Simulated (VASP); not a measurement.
# Pd3Zn at 3 levels of theory: results, times and hardware

The system is a crystal of composition Pd3Zn. A relaxation of cell and atoms at the r²SCAN level (4 atoms, 5×5×5 k mesh) finished in 2.5 min in VASP, with 1 MPI rank on an Intel Xeon.

Starting cell: 4 atoms, space group Pm-3m, edges of 3.877 Å, angles of 90°, 14.57 Å³ per atom. Relaxations of cell and atoms, run with VASP 6.6.1. Settings: no spin polarisation.

| Method | Basis | k mesh | Relaxed volume (Å³/atom) | Gap (eV) | Wall time | Hardware |
| --- | --- | --- | --- | --- | --- | --- |
| LDA | PAW (Pd, Zn), 500 eV | 6×6×6 | 13.85 | none | 35 s | 1 MPI rank, Intel Xeon |
| PBEsol | PAW (Pd, Zn), 500 eV | 12×12×12 | 14.22 | none | 2.3 min | 1 MPI rank, AMD EPYC (Zen 5) |
| r²SCAN | PAW (Pd, Zn), 550 eV | 5×5×5 | 14.59 | none | 2.5 min | 1 MPI rank, Intel Xeon |

No ratio to LDA is drawn for r²SCAN, since the runs differ in settings. The time of r²SCAN includes a first relaxation with PBE, which took 32 s.

Each step of the r²SCAN run was launched with `mpirun -np 1 vasp_std > vasp.out`.

Each time is the wall time of a single run on a host shared with other jobs, which makes it rough. The results hold for the settings shown, and need not be converged.
